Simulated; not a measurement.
# Rb2PtCl6 at 3 levels of theory: results, times and hardware

The system is a crystal of composition Rb2PtCl6. A run at the PBE0 level (9 atoms, 4×4×4 k mesh) finished in 69 s, on 4 threads of an AMD EPYC 9R14 (Zen 4). Every run below took under five minutes.

Starting cell: 9 atoms, space group Fm-3m, edges of 6.989 Å, angles of 60°, 26.82 Å³ per atom. Relaxations of cell and atoms, run with an electronic-structure code. Settings: a 6×6×6 k mesh; no spin polarisation.
- PBEsol (plane waves to 420 eV with PAW): 35 s on 1 thread of an Arm Neoverse V1; relaxed volume 26.89 Å³/atom, gap 1.79 eV
- r²SCAN (plane waves to 500 eV with PAW (an earlier set)): 17 s on 4 threads of an AMD EPYC 9R14 (Zen 4); relaxed volume 27.68 Å³/atom, gap 2.14 eV

No cost ratio is given, since the runs differ in hardware and settings.

Another cell: 9 atoms, space group Fm-3m, edges of 7.063 Å, angles of 60°, 27.68 Å³ per atom. Single point with forces, stress, DOS, Bader charges, populations and fields on a grid, run with an electronic-structure code. Settings: plane waves to 420 eV with PAW (an earlier set); a 4×4×4 k mesh; no spin polarisation. PBE0 took 69 s on 4 threads of an AMD EPYC 9R14 (Zen 4). Result: gap 4.01 eV, pressure −0.1 GPa, largest force 0.244 eV/Å.

The PBE0 run was launched with `dft run input.yaml --threads 4 --pin off --max-ram 10240MiB --backend cpu --events-out ev --progress --plain --runs-dir out`.

Each time is the wall time of a single run on a host shared with other jobs, which makes it rough. The program was a development build of December 2026, and later builds may differ in speed. Gaps are read on the k mesh, which can miss the band edges. The results hold for the settings shown, and need not be converged.
